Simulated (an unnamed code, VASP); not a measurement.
# What PBEsol and r²SCAN cost for Si7C

The system is a periodic cell of composition Si7C. A run at the r²SCAN level (64 atoms, 1×1×1 shifted k mesh) took 60 min in VASP, with 1 MPI rank on an Intel Xeon Platinum 8259CL (Cascade Lake).

Cell: 64 atoms, space group P1, edges of 10.363 Å, angles of 90°, 17.39 Å³ per atom. Single points with forces and stress, run with VASP 6.6.1. Settings: plane waves to 520 eV with PAW (C, Si); a 1×1×1 shifted k mesh; no spin polarisation; symmetry off.
- PBEsol: 18 min with 1 MPI rank on an Intel Xeon Platinum 8488C (Sapphire Rapids); gap 0.03 eV, pressure 0.2 GPa, largest force 0.425 eV/Å
- r²SCAN: 60 min with 1 MPI rank on an Intel Xeon Platinum 8259CL (Cascade Lake); gap 0.06 eV, pressure 0.8 GPa, largest force 0.611 eV/Å

No cost ratio is given, since the runs differ in hardware. The time of r²SCAN includes a first step with PBE, which took 19 min. A busy host probably lengthened the run of PBEsol.

The cell is the same as above. Single point with forces, populations and analysis of states, run with the unnamed code. Settings: plane waves to 500 eV with PAW; a 1×1×1 shifted k mesh; no spin polarisation; symmetry off. r²SCAN result: gap 0.42 eV, largest force 0.472 eV/Å.

Each step of the r²SCAN (VASP) run was launched with `mpirun -np 1 vasp_std > vasp.out`.

Times are wall-clock times, each measured once on a shared host, where other jobs can slow it. The unnamed code was a development build of December 2026. Gaps are read on the k mesh, which can miss the band edges. The results hold for the settings shown, and need not be converged.
